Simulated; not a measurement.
# Timings for Si4H10O2: r²SCAN, CCSD(T) and more

Si4H10O2 (SMILES [SiH3]O[SiH2]O[SiH2][SiH3]) has 16 atoms, and is taken here as neutral and with spin multiplicity 1. A run at the CCSD(T)/def2-SVP level (150 basis functions) finished in 12 s, on 4 threads of an Intel Xeon Platinum 8488C (Sapphire Rapids). Every run below took under a minute.

Neighbour distances: Si–Si 2.35 Å, Si–O 1.65 to 1.67 Å, Si–H 1.49 to 1.50 Å. Single points, run with an electronic-structure code. Each one ran with 4 threads of an Intel Xeon Platinum 8488C (Sapphire Rapids).

| Method | Basis | Energy (hartree) | Correlation energy (hartree) | HOMO–LUMO gap (eV) | Dipole (D) | Wall time | Notes |
| --- | --- | --- | --- | --- | --- | --- | --- |
| PBE0 | def2-SVPD (222 functions) | −1313.44862 | – | 7.67 | 0.48 | 4.8 s | also forces |
| MP2 | def2-TZVPP (370 functions) | −1312.54879 | −0.96733 | – | – | 7.5 s | 22 frozen orbitals |
| CCSD(T) | def2-SVP (150 functions) | −1311.82534 | −0.86356 | – | – | 12 s | 22 frozen orbitals |

No ratio to PBE0/def2-SVPD is drawn for MP2/def2-TZVPP or CCSD(T)/def2-SVP, since the runs differ in settings.

Another geometry was used too. Neighbour distances: Si–Si 2.30 Å, Si–O 1.61 to 1.63 Å, Si–H 1.45 to 1.47 Å. Single point, computed with an electronic-structure code. Settings: def2-SVP (150 functions); no search from other starts. r²SCAN-D4 took 1.3 s on 4 threads of an Intel Xeon Platinum 8488C (Sapphire Rapids). Result: energy −1313.89762 hartree.

The CCSD(T)/def2-SVP run was launched with `dft run input.yaml --threads 4 --pin off --max-ram 7830MiB --events-out events.jsonl --progress --plain --runs-dir runs`.

Each time is the wall time of a single run on a shared host, where other jobs can slow it. The times of the program are those of a development build of December 2026. Unless noted, its times include a search for a lower state from other starts. Results belong to these settings; their convergence is not shown here.
